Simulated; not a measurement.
# BeZr2Mo3: results and run times by method

The system is a crystal of composition BeZr2Mo3. A run at the r²SCAN level (6 atoms, 8×10×10 k mesh) needed 10 min, on 1 thread of an Arm Neoverse V1.

Cell: 6 atoms, space group Amm2, edges of 4.451, 7.122 and 7.122 Å, angles of 26.7°, 90° and 90°, 16.89 Å³ per atom. Single points with forces, stress, bands on a path, DOS, Bader charges, populations and fields on a grid, run with an electronic-structure code. Settings: an 8×10×10 k mesh; no spin polarisation. Each one ran with 1 thread of an Arm Neoverse V1.

| Method | Basis | Gap (eV) | Pressure (GPa) | Largest force (eV/Å) | Wall time |
| --- | --- | --- | --- | --- | --- |
| PBE | PAW, 420 eV | none | 0.0 | 0.002 | 5.3 min |
| r²SCAN | PAW, 500 eV | none | −1.1 | 0.089 | 10 min |

No cost ratio is given, since the runs differ in settings.

The r²SCAN run was launched with `dft run input.yaml --threads 1 --pin off --max-ram 2560MiB --backend cpu --events-out ev --progress --plain --runs-dir out`.

Times are wall-clock times, each measured once on a shared host, where other jobs can slow it. The times of the program are those of a development build of December 2026. Results belong to these settings; their convergence is not shown here.
